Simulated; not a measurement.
# What HF and r²SCAN cost for C4H3NO

C4H3NO (SMILES N=c1ccc1=O) has 9 atoms, and is taken here as neutral and with spin multiplicity 1. A run at the r²SCAN-D4/def2-SVP level (99 basis functions) needed 1.2 s, on 2 threads of an Intel Xeon. Every run below took under ten seconds.

Neighbour distances include: C–O 1.20 Å, C–N 1.25 Å, C–C 1.35 to 1.54 Å, N–H 1.02 Å. Single points, run with an electronic-structure code. Hardware for each run: 2 threads of an Intel Xeon.
- r²SCAN-D4 (def2-SVP, 99 functions; no search from other starts): 1.2 s; energy −283.75491 hartree
- HF (STO-3G, 33 functions): 0.16 s; energy −278.80865 hartree

No ratio is drawn from the two times, since the runs differ in settings.

The r²SCAN-D4/def2-SVP run was launched with `dft run input.yaml --threads 2 --pin off --max-ram 4350MiB --events-out events.jsonl --progress --plain --runs-dir runs`.

Each time is the wall time of a single run on a shared host, where other jobs can slow it. The program was a development build of December 2026, and later builds may differ in speed. Unless noted, its times include a search for a lower state from other starts. The results hold for the settings shown, and need not be converged.
